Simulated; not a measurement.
# How long does PBE0 take for C13H12Co2O6?

C13H12Co2O6 has 33 atoms, and is taken here with a charge of +1 and with spin multiplicity 2. A run at the PBE0-D4/def2-TZVP level (751 basis functions) took 46 s, on one NVIDIA H100 GPU and 2 threads of an AMD EPYC 7R13 (Zen 3). Every run below took under a minute.

Neighbour distances include: Co–Co 2.44 Å, Co–C 1.75 to 1.97 Å, C–O 1.15 Å, C–C 1.35 to 1.54 Å. Single points, computed with an electronic-structure code. Settings: def2-TZVP (751 functions); unrestricted; no search from other starts; density fitting. Hardware for each run: one NVIDIA H100 GPU and 2 threads of an AMD EPYC 7R13 (Zen 3).

| Method | Energy (hartree) | Wall time | Notes |
| --- | --- | --- | --- |
| PBE-D4 | −3718.33574 | 23 s | started from an earlier run |
| B97M-V | −3719.06880 | 35 s | started from an earlier run |
| PBE0-D4 | −3718.19454 | 46 s |  |

No ratio to PBE-D4 is drawn for B97M-V or PBE0-D4, because of different settings or a start from an earlier run.

The PBE0-D4 run was launched with `dft run in.yaml --threads 2 --pin off --events-out ev --progress --plain --max-ram 32768MiB --backend cuda --devices 0, --max-vram 18GiB`.

Times are wall-clock times, each measured once on a shared host, where other jobs can slow it. Other jobs may have used the GPU too. The program was a development build of December 2026, and later builds may differ in speed. Results belong to these settings; their convergence is not shown here.
